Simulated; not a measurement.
# Timings for C2H6S2: BLYP, CCSD(T) and more

C2H6S2 (SMILES CSCS) has 10 atoms, and is taken here as neutral and with spin multiplicity 1. A run at the CCSD(T)/def2-TZVPP level (230 basis functions) needed 2.7 min, on 2 threads of an Arm Neoverse V1.

Neighbour distances: C–S 1.79 to 1.81 Å, S–H 1.34 Å, C–H 1.09 Å. Single points, computed with an electronic-structure code. Hardware for each run: 2 threads of an Arm Neoverse V1.

| Method | Basis | Energy (hartree) | Correlation energy (hartree) | HOMO–LUMO gap (eV) | Dipole (D) | Wall time | Notes |
| --- | --- | --- | --- | --- | --- | --- | --- |
| BLYP-D4 | def2-TZVPP (230 functions) | −876.22078 | – | 4.38 | – | 3.6 s |  |
| revPBE-D4 | def2-TZVPP (230 functions) | −876.11585 | – | 4.46 | – | 3.5 s |  |
| B97M-V | def2-TZVPP (230 functions) | −876.05627 | – | 4.98 | – | 16 s |  |
| r²SCAN-D4 | def2-TZVPP (230 functions) | −876.15445 | – | 4.94 | 0.64 | 9.0 s | also forces |
| HSE06-D4 | def2-TZVPP (230 functions) | −875.86899 | – | 5.81 | – | 6.0 s |  |
| LC-ωPBE | def2-TZVPP (230 functions) | −875.98290 | – | 11.62 | – | 4.3 s |  |
| PBE0-D4 | def2-TZVPP (230 functions) | −875.88933 | – | 6.60 | – | 5.5 s |  |
| B2PLYP | def2-TZVPP (230 functions) | −875.92444 | – | – | – | 9.0 s | 12 frozen orbitals |
| MP2 | def2-QZVPP (434 functions) | −875.12822 | −0.76453 | – | – | 38 s | 12 frozen orbitals |
| RPA@PBE | def2-TZVPP (230 functions) | −875.49630 | −1.20675 | – | – | 8.0 s | 12 frozen orbitals |
| CCSD(T) | def2-TZVPP (230 functions) | −875.13511 | −0.79800 | – | – | 2.7 min | 12 frozen orbitals |

At the same numerical settings on the same kind of machine, B2PLYP/def2-TZVPP took about 2.5 times as long as BLYP-D4/def2-TZVPP, RPA@PBE/def2-TZVPP about 2.2 times and CCSD(T)/def2-TZVPP about 45 times. No ratio to BLYP-D4/def2-TZVPP is drawn for r²SCAN-D4/def2-TZVPP or MP2/def2-QZVPP, since the runs differ in settings.

The CCSD(T)/def2-TZVPP run was launched with `dft run in.yaml --threads 2 --pin off --events-out ev --progress --plain --max-ram 4352MiB`.

Times are wall-clock times, each measured once on a host shared with other jobs, which makes it rough. The times of the program are those of a development build of December 2026. Unless noted, its times include a search for a lower state from other starts. Results belong to these settings; their convergence is not shown here.
